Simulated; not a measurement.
# CH6AlNSSi at 11 levels of theory: results, times and hardware

CH6AlNSSi (SMILES [AlH2][N]1CS[SiH2]1) has 11 atoms, and is taken here as neutral and with spin multiplicity 1. A run at the CCSD(T)/def2-TZVPP level (272 basis functions) finished in 50 s, on 4 threads of an Intel Xeon 6975P-C (Granite Rapids). Every run below took under a minute.

Neighbour distances include: Si–S 2.13 Å, C–S 1.85 Å, Si–N 1.74 Å, Al–N 1.78 Å. Single points, computed with an electronic-structure code. Each one ran with 4 threads of an Intel Xeon 6975P-C (Granite Rapids).

| Method | Basis | Energy (hartree) | Correlation energy (hartree) | HOMO–LUMO gap (eV) | Dipole (D) | Wall time | Notes |
| --- | --- | --- | --- | --- | --- | --- | --- |
| LDA | def2-TZVPP (272 functions) | −1022.27064 | – | 3.57 | – | 1.4 s |  |
| revPBE-D4 | def2-TZVPP (272 functions) | −1026.50283 | – | 3.77 | – | 1.9 s |  |
| B97M-V | def2-TZVPP (272 functions) | −1026.45748 | – | 4.17 | – | 6.0 s |  |
| r²SCAN-D4 | def2-TZVPP (272 functions) | −1026.55708 | – | 4.28 | 1.25 | 4.0 s | also forces |
| BHLYP-D4 | def2-TZVPP (272 functions) | −1026.64981 | – | 7.46 | – | 2.7 s |  |
| HSE06-D4 | def2-TZVPP (272 functions) | −1026.18514 | – | 4.88 | – | 3.0 s |  |
| PBE0-D4 | def2-TZVPP (272 functions) | −1026.21109 | – | 5.64 | – | 3.8 s |  |
| B2PLYP | def2-TZVPP (272 functions) | −1026.24641 | – | – | – | 4.5 s | 17 frozen orbitals |
| MP2 | def2-QZVPP (504 functions) | −1025.14253 | −0.80109 | – | – | 20 s | 17 frozen orbitals |
| RPA@PBE | def2-TZVPP (272 functions) | −1025.52640 | −1.28377 | – | – | 3.7 s | 17 frozen orbitals |
| CCSD(T) | def2-TZVPP (272 functions) | −1025.14156 | −0.83237 | – | – | 50 s | 17 frozen orbitals |

At the same numerical settings on the same kind of machine, B2PLYP/def2-TZVPP took about 3.2 times as long as LDA/def2-TZVPP, RPA@PBE/def2-TZVPP about 2.6 times and CCSD(T)/def2-TZVPP about 35 times. No ratio to LDA/def2-TZVPP is drawn for r²SCAN-D4/def2-TZVPP or MP2/def2-QZVPP, since the runs differ in settings.

The CCSD(T)/def2-TZVPP run was launched with `dft run in.yaml --threads 4 --pin off --events-out ev --progress --plain --max-ram 10444MiB`.

Times are wall-clock times, each measured once on a host shared with other jobs, which makes it rough. The times of the program are those of a development build of December 2026. Unless noted, its times include a search for a lower state from other starts. The results hold for the settings shown, and need not be converged.
